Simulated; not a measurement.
# C5H10BN: results and run times by method

C5H10BN has 17 atoms, and is taken here as neutral and with spin multiplicity 3, which need not be its ground state. A run at the PBE0-D4/def2-TZVP level (277 basis functions) finished in 23 s, on 4 threads of an Intel Xeon at 2.7 GHz. Every run below took under a minute.

Neighbour distances: C–N 1.18 Å, C–C 1.53 Å, B–C 1.56 to 1.57 Å, C–H 1.11 to 1.12 Å. Single points, run with an electronic-structure code. Settings: def2-TZVP (277 functions); unrestricted; no search from other starts. Each run used 4 threads of an Intel Xeon at 2.7 GHz.
- PBE-D4 (started from an earlier run): 9.0 s; energy −275.73330 hartree
- r²SCAN-D4 (started from an earlier run): 14 s; energy −275.93132 hartree
- PBE0-D4: 23 s; energy −275.75276 hartree

No ratio to PBE-D4 is drawn for r²SCAN-D4 or PBE0-D4, because of different settings or a start from an earlier run.

The PBE0-D4 run was launched with `dft run in.yaml --threads 4 --pin off --events-out ev --progress --plain --max-ram 4787MiB`.

Each time is the wall time of a single run on a shared host, where other jobs can slow it. The program was a development build of December 2026, and later builds may differ in speed. Results belong to these settings; their convergence is not shown here.
